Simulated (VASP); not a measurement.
How long does B3LYP take for SnCl2?

The system is SnCl2 in a periodic box. A run at the B3LYP level (3 atoms, 1×1×1 k mesh) finished in 7.2 min in VASP, with 1 MPI rank on an Intel Xeon Platinum 8375C (Ice Lake).

Cell: 3 atoms, edges of 11.000, 13.000 and 11.000 Å, angles of 90°. Single points with forces and stress, run with VASP 6.6.1. Settings: plane waves to 520 eV with PAW (Cl, Sn_d); a 1×1×1 k mesh; no spin polarisation. Each run used 1 MPI rank on an Intel Xeon Platinum 8375C (Ice Lake).

Method        Gap (eV)  Largest force (eV/Å)  Wall time  Notes
PBE           3.17      0.465                 2.7 min
B3LYP         4.51      0.505                 7.2 min    PRECFOCK = Fast
HSE06-D3(BJ)  4.16      0.090                 11 min     PRECFOCK = Fast

No ratio to PBE is drawn for B3LYP or HSE06-D3(BJ), since the runs differ in settings. From PBE to B3LYP the gap goes from 3.17 to 4.51 eV. The times of B3LYP and HSE06-D3(BJ) include a first step with PBE, which took 2.1 min and 2.2 min.

Each step of the B3LYP run was launched with:
    mpirun -np 1 vasp_gam > vasp.out

Times are wall-clock times, each measured once on a shared host, where other jobs can slow it. Gaps lie between the cell's highest filled and lowest empty level on the k mesh. The results hold for the settings shown, and need not be converged.
